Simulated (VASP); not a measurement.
# IrP: results and run times by method

The system is a crystal of composition IrP. A run at the r²SCAN level (2 atoms, 13×13×13 k mesh) needed 2.1 min in VASP, with 1 MPI rank on an AMD EPYC 9R45 (Zen 5). Every run below took under five minutes.

Cell: 2 atoms, space group Fm-3m, edges of 3.486 Å, angles of 60°, 14.97 Å³ per atom. Single points, computed with VASP 6.6.1. Settings: plane waves to 520 eV with PAW (Ir, P); a 13×13×13 k mesh; no spin polarisation. Each run used 1 MPI rank on an AMD EPYC 9R45 (Zen 5).
- LDA (also field gradients): 26 s; no gap, pressure −8.9 GPa
- PBE (also fields on a grid): 23 s; no gap, pressure 0.4 GPa
- r²SCAN (also field gradients): 2.1 min; no gap, pressure −2.0 GPa

On like hardware and at like settings, r²SCAN took about 4.9 times as long as LDA. The time of r²SCAN includes a first step with PBE, which took 18 s.

Each step of the r²SCAN run was launched with `mpirun -np 1 vasp_std > vasp.out`.

Each time is the wall time of a single run on a host shared with other jobs, which makes it rough. Results belong to these settings; their convergence is not shown here.
